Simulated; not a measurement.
# How long does HSE06 take for Ga4P3N?

The system is a crystal of composition Ga4P3N. A run at the HSE06 level (8 atoms, 4×4×2 k mesh) needed 2.3 min, on 4 threads of an Arm Neoverse V1. Every run below took under five minutes.

Cell: 8 atoms, space group Pm, edges of 6.052, 3.679 and 6.387 Å, angles of 90°, 90.3° and 90°, 17.78 Å³ per atom. Single points with forces, stress and bands on a path, run with an electronic-structure code. Settings: no spin polarisation. Each one ran with 4 threads of an Arm Neoverse V1.
- PBE (plane waves to 420 eV with PAW; 4×8×4 mesh; also fields on a grid): 22 s; no gap, pressure 2.9 GPa, largest force 0.095 eV/Å
- r²SCAN (plane waves to 500 eV with PAW; 4×8×4 mesh): 26 s; gap 0.12 eV, pressure 0.0 GPa, largest force 0.010 eV/Å
- HSE06 (plane waves to 420 eV with PAW; 4×4×2 mesh; also fields on a grid): 2.3 min; gap 0.30 eV, pressure 0.4 GPa, largest force 0.085 eV/Å

No ratio to PBE is drawn for r²SCAN or HSE06, since the runs differ in settings.

Starting cell: 8 atoms, space group Pm, edges of 6.107, 3.721 and 6.454 Å, angles of 90°, 90.3° and 90°, 18.33 Å³ per atom. Relaxation of cell and atoms, run with an electronic-structure code. Settings: plane waves to 500 eV with PAW; a 4×6×4 k mesh; no spin polarisation. r²SCAN took 71 s on 4 threads of an Arm Neoverse V1. Result: relaxed volume 17.78 Å³/atom, gap 0.12 eV.

The HSE06 run was launched with `dft run input.yaml --threads 4 --pin off --max-ram 6451MiB --backend cpu --events-out ev --progress --plain --runs-dir out`.

Each time is the wall time of a single run on a host shared with other jobs, which makes it rough. The times of the program are those of a development build of December 2026. Gaps are read on the k mesh, which can miss the band edges. Results belong to these settings; their convergence is not shown here.
